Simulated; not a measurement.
# Timings for Ag2BrCl: PBE, HSE06 and more

The system is a crystal of composition Ag2BrCl. A run at the HSE06 level (4 atoms, 4×4×4 k mesh) finished in 76 s, on 2 threads of an Arm Neoverse V1. Every run below took under five minutes.

Cell: 4 atoms, space group P4/mmm, edges of 4.017, 4.017 and 5.653 Å, angles of 90°, 22.81 Å³ per atom. Single points with forces, stress and bands on a path, run with an electronic-structure code. Settings: no spin polarisation. Each run used 2 threads of an Arm Neoverse V1.
- PBE (plane waves to 420 eV with PAW; 6×6×4 mesh): 5.8 s; gap 0.59 eV, pressure 1.4 GPa
- r²SCAN (plane waves to 500 eV with PAW; 6×6×4 mesh; also fields on a grid): 8.1 s; gap 1.18 eV, pressure 0.0 GPa
- HSE06 (plane waves to 420 eV with PAW; 4×4×4 mesh; also fields on a grid): 76 s; gap 1.96 eV, pressure 1.2 GPa
- PBE0 (plane waves to 420 eV with PAW; 4×4×4 mesh): 75 s; gap 2.63 eV, pressure 1.1 GPa

No ratio to PBE is drawn for r²SCAN, HSE06 or PBE0, since the runs differ in settings.

Starting cell: 4 atoms, space group P4/mmm, edges of 4.059, 4.059 and 5.716 Å, angles of 90°, 23.55 Å³ per atom. Relaxation of cell and atoms, computed with an electronic-structure code. Settings: plane waves to 500 eV with PAW; a 6×6×4 k mesh; no spin polarisation. r²SCAN took 24 s on 2 threads of an Arm Neoverse V1. Result: relaxed volume 22.81 Å³/atom, gap 1.18 eV.

The HSE06 run was launched with `dft run input.yaml --threads 2 --pin off --max-ram 2211MiB --backend cpu --events-out ev --progress --plain --runs-dir out`.

Each time is the wall time of a single run on a shared host, where other jobs can slow it. The program was a development build of December 2026, and later builds may differ in speed. Gaps are read on the k mesh, which can miss the band edges. The results hold for the settings shown, and need not be converged.
